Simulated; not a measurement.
C6H6O at 2 levels of theory: results, times and hardware

C6H6O (SMILES CC#CC=CC=O) has 13 atoms, and is taken here as neutral and with spin multiplicity 1. A run at the r²SCAN-D4/def2-SVP level (128 basis functions) needed 4.2 s, on 2 threads of an Arm Neoverse N1.

Neighbour distances: C–O 1.21 Å, C–C 1.21 to 1.45 Å, C–H 1.08 to 1.11 Å. Single points, computed with an electronic-structure code. Each one ran with 2 threads of an Arm Neoverse N1.

Method     Basis                     Energy (hartree)  HOMO–LUMO gap (eV)  Wall time  Notes
r²SCAN-D4  def2-SVP (128 functions)  −306.97637        2.98                4.2 s      no search from other starts
HF         STO-3G (41 functions)     −301.61892        –                   0.41 s

No cost ratio is given, since the runs differ in settings.

The r²SCAN-D4/def2-SVP run was launched with:
    dft run input.yaml --threads 2 --pin off --max-ram 5220MiB --events-out events.jsonl --progress --plain --runs-dir runs

Times are wall-clock times, each measured once on a host shared with other jobs, which makes it rough. The times of the program are those of a development build of December 2026. Unless noted, its times include a search for a lower state from other starts. The results hold for the settings shown, and need not be converged.
